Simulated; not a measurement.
# Timings for MgGeH: PBE, full CI and more

MgGeH has 3 atoms, and is taken here with a charge of +1 and with spin multiplicity 5, which need not be its ground state. A run at the full CI/6-31G level (44 basis functions) took 17 s, on 1 thread of an Arm Neoverse V2. Every run below took under a minute.

Neighbour distances: Mg–Ge 2.55 Å, Mg–H 1.70 Å. Single points, run with an electronic-structure code. Hardware for each run: 1 thread of an Arm Neoverse V2.

| Method | Basis | Energy (hartree) | Correlation energy (hartree) | Wall time | Notes |
| --- | --- | --- | --- | --- | --- |
| PBE | 6-31G (44 functions) | −2276.39890 | – | 1.2 s | unrestricted |
| revPBE | 6-31G (44 functions) | −2276.64233 | – | 1.1 s | unrestricted |
| B97M-V | 6-31G (44 functions) | −2276.39494 | – | 6.5 s | unrestricted |
| r²SCAN | 6-31G (44 functions) | −2276.79819 | – | 2.6 s | unrestricted |
| HF | 6-31G (44 functions) | −2274.81209 | – | 0.51 s | unrestricted |
| B3LYP | 6-31G (44 functions) | −2276.90194 | – | 1.4 s | unrestricted |
| PBE0 | 6-31G (44 functions) | −2276.47825 | – | 1.3 s | unrestricted |
| ωB97M-V | 6-31G (44 functions) | −2276.70121 | – | 6.5 s | unrestricted |
| B2PLYP | 6-31G (44 functions) | −2276.30608 | – | 1.7 s | 19 frozen orbitals; unrestricted |
| MP2 | cc-pVDZ (50 functions) | −2275.21722 | −0.07679 | 2.9 s | 10 frozen orbitals; unrestricted; also forces |
| RPA@PBE | 6-31G (44 functions) | −2274.88546 | −0.09238 | 2.0 s | 19 frozen orbitals; unrestricted |
| FIC-NEVPT4(SD)(4,7) | 6-31G (44 functions) | −2274.85152 | – | 3.2 s | frozen core; restricted open-shell |
| CCSD(T) | 6-31G (44 functions) | −2274.85296 | −0.04087 | 2.1 s | 19 frozen orbitals; unrestricted |
| CCSDT(Q) | 6-31G (44 functions) | −2274.85373 | −0.04164 | 4.1 s | 19 frozen orbitals; unrestricted |
| full CI | 6-31G (44 functions) | −2274.85352 | – | 17 s | 19 frozen orbitals; restricted open-shell |

No ratio to PBE/6-31G is drawn for the higher levels, because of different settings or searches for a lower state. CCSDT(Q)/6-31G lies 0.77 millihartree below CCSD(T)/6-31G.

The full CI/6-31G run was launched with `dft run in.yaml --threads 1 --pin off --events-out ev --progress --plain --max-ram 2393MiB`.

Times are wall-clock times, each measured once on a shared host, where other jobs can slow it. The times of the program are those of a development build of December 2026. Unless noted, its times include a search for a lower state from other starts. Results belong to these settings; their convergence is not shown here.
